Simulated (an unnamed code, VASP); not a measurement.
# Ge26H30: PBEsol and HSE06

The system is a wire of composition Ge26H30. A run at the HSE06 level (56 atoms, 1×1×2 k mesh) took 52 s in the unnamed code, on one NVIDIA GB200 GPU and 8 threads of an Arm Neoverse V2.

Cell: 56 atoms, edges of 19.400, 19.400 and 9.830 Å, angles of 90°. Single point with forces, populations and analysis of states, run with the unnamed code. Settings: plane waves to 420 eV with PAW; a 1×1×2 k mesh; no spin polarisation. HSE06 took 52 s on one NVIDIA GB200 GPU and 8 threads of an Arm Neoverse V2. Result: gap 3.33 eV, largest force 0.276 eV/Å.

The cell is the same as above. Single point with forces, stress and fields on a grid, computed with VASP 6.6.1. Settings: plane waves to 520 eV with PAW (Ge_d, H); a 1×1×3 k mesh; no spin polarisation; PBEsol. Result: gap 2.54 eV, largest force 0.048 eV/Å.

The HSE06 run was launched with `dft run in.yaml --threads 8 --pin off --max-ram 118750MiB --runs-dir r --events-out ev --progress --plain --backend cuda --devices 0, --max-vram 170GiB`.

Times are wall-clock times, each measured once on a shared host, where other jobs can slow it. Other jobs may have used the GPU too. The unnamed code was a development build of December 2026, and later builds may differ in speed. Gaps lie between the cell's highest filled and lowest empty level on the k mesh. The results hold for the settings shown, and need not be converged.
